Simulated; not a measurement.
# HfH2O2F2 at 11 levels of theory: results, times and hardware

HfH2O2F2 (SMILES [OH][Hf]([OH])([F])[F]) has 7 atoms, and is taken here as neutral and with spin multiplicity 1. A run at the CCSD(T)/def2-TZVPP level (208 basis functions) needed 2.5 min, on 4 threads of an Arm Neoverse V1. Every run below took under five minutes.

Neighbour distances: Hf–F 1.92 Å, Hf–O 1.91 Å, O–H 0.95 Å. Single points, computed with an electronic-structure code. Settings: core potential. Each run used 4 threads of an Arm Neoverse V1.

| Method | Basis | Energy (hartree) | Correlation energy (hartree) | HOMO–LUMO gap (eV) | Dipole (D) | Wall time | Notes |
| --- | --- | --- | --- | --- | --- | --- | --- |
| BLYP-D4 | def2-TZVPP (208 functions) | −399.80151 | – | 6.64 | – | 1.7 s |  |
| revPBE-D4 | def2-TZVPP (208 functions) | −399.77988 | – | 6.78 | – | 1.4 s |  |
| B97M-V | def2-TZVPP (208 functions) | −399.72851 | – | 7.32 | – | 8.0 s |  |
| r²SCAN-D4 | def2-TZVPP (208 functions) | −399.71558 | – | 7.77 | 3.30 | 3.9 s | also forces |
| HSE06-D4 | def2-TZVPP (208 functions) | −399.46215 | – | 8.47 | – | 2.2 s |  |
| LC-ωPBE | def2-TZVPP (208 functions) | −399.67213 | – | 13.92 | – | 2.0 s |  |
| PBE0-D4 | def2-TZVPP (208 functions) | −399.47831 | – | 9.23 | – | 2.1 s |  |
| PBE-QIDH | def2-TZVPP (208 functions) | −399.35566 | – | – | – | 4.2 s | 4 frozen orbitals |
| MP2 | def2-QZVPP (369 functions) | −399.19779 | −1.44363 | – | – | 9.5 s | 4 frozen orbitals |
| RPA@PBE | def2-TZVPP (208 functions) | −399.58449 | −1.93048 | – | – | 5.5 s | 4 frozen orbitals |
| CCSD(T) | def2-TZVPP (208 functions) | −399.08015 | −1.34334 | – | – | 2.5 min | 4 frozen orbitals |

At the same numerical settings on the same kind of machine, PBE-QIDH/def2-TZVPP took about 2.4 times as long as BLYP-D4/def2-TZVPP, RPA@PBE/def2-TZVPP about 3.2 times and CCSD(T)/def2-TZVPP about 86 times. No ratio to BLYP-D4/def2-TZVPP is drawn for r²SCAN-D4/def2-TZVPP or MP2/def2-QZVPP, since the runs differ in settings.

The CCSD(T)/def2-TZVPP run was launched with `dft run in.yaml --threads 4 --pin off --events-out ev --progress --plain --max-ram 10444MiB`.

Each time is the wall time of a single run on a shared host, where other jobs can slow it. The program was a development build of December 2026, and later builds may differ in speed. Unless noted, its times include a search for a lower state from other starts. Results belong to these settings; their convergence is not shown here.
